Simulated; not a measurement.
# What HF and r²SCAN cost for C4H5F3O2

C4H5F3O2 (SMILES FC1COC(F)(F)CO1) has 14 atoms, and is taken here as neutral and with spin multiplicity 1. A run at the r²SCAN-D4/def2-SVP level (151 basis functions) finished in 2.1 s, on 4 threads of an Arm Neoverse V1.

Neighbour distances: C–F 1.35 to 1.38 Å, C–O 1.36 to 1.42 Å, C–C 1.53 Å, C–H 1.09 to 1.10 Å. Single points, computed with an electronic-structure code. Each run used 4 threads of an Arm Neoverse V1.
- r²SCAN-D4 (def2-SVP, 151 functions; no search from other starts): 2.1 s; energy −604.66162 hartree
- HF (STO-3G, 50 functions): 0.24 s; energy −594.36072 hartree

No cost ratio is given, since the runs differ in settings.

The r²SCAN-D4/def2-SVP run was launched with `dft run input.yaml --threads 4 --pin off --max-ram 7830MiB --events-out events.jsonl --progress --plain --runs-dir runs`.

Times are wall-clock times, each measured once on a shared host, where other jobs can slow it. The times of the program are those of a development build of December 2026. Unless noted, its times include a search for a lower state from other starts. The results hold for the settings shown, and need not be converged.
